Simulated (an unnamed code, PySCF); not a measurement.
# Timings for C4H4O4: r²SCAN, CCSD(T) and more

C4H4O4 (SMILES O=COC1CC(=O)O1) has 12 atoms, and is taken here as neutral and with spin multiplicity 1. A run at the CCSD(T)/def2-SVP level (132 basis functions) finished in 29 s in the unnamed code, on 4 threads of an Arm Neoverse V1.

Neighbour distances: C–O 1.19 to 1.45 Å, C–C 1.53 Å, C–H 1.10 to 1.11 Å. Single points, computed with the unnamed code. Hardware for each run: 4 threads of an Arm Neoverse V1.
- MP2 (def2-TZVPP, 304 functions; 8 frozen orbitals): 6.9 s; energy −454.97930 hartree, correlation energy −1.54837 hartree
- CCSD(T) (def2-SVP, 132 functions; 8 frozen orbitals): 29 s; energy −454.20441 hartree, correlation energy −1.31461 hartree

No ratio is drawn from the two times, since the runs differ in settings.

Another geometry was used too. Neighbour distances: C–O 1.16 to 1.40 Å, C–C 1.47 to 1.55 Å, C–H 1.05 to 1.16 Å. TDDFT calculation with polarisability, run with PySCF 2.14.0 (with in-house routines). Settings: def2-SVPD (204 functions); density fitting; ωB97X-D (5 singlets and 2 triplets). Result: lowest singlet excitation 5.72 eV, HOMO–LUMO gap 11.54 eV.

Another geometry was used too. Neighbour distances: C–O 1.18 to 1.43 Å, C–C 1.52 to 1.53 Å, C–H 1.09 to 1.10 Å. Single point, computed with the unnamed code. Settings: def2-SVP (132 functions); no search from other starts. r²SCAN-D4 took 1.7 s on 4 threads of an Arm Neoverse V1. Result: energy −455.14343 hartree.

The CCSD(T)/def2-SVP run was launched with `dft run input.yaml --threads 4 --pin off --max-ram 7830MiB --events-out events.jsonl --progress --plain --runs-dir runs`.

Each time is the wall time of a single run on a shared host, where other jobs can slow it. The unnamed code was a development build of December 2026, and later builds may differ in speed. Unless noted, its times include a search for a lower state from other starts. The results hold for the settings shown, and need not be converged.
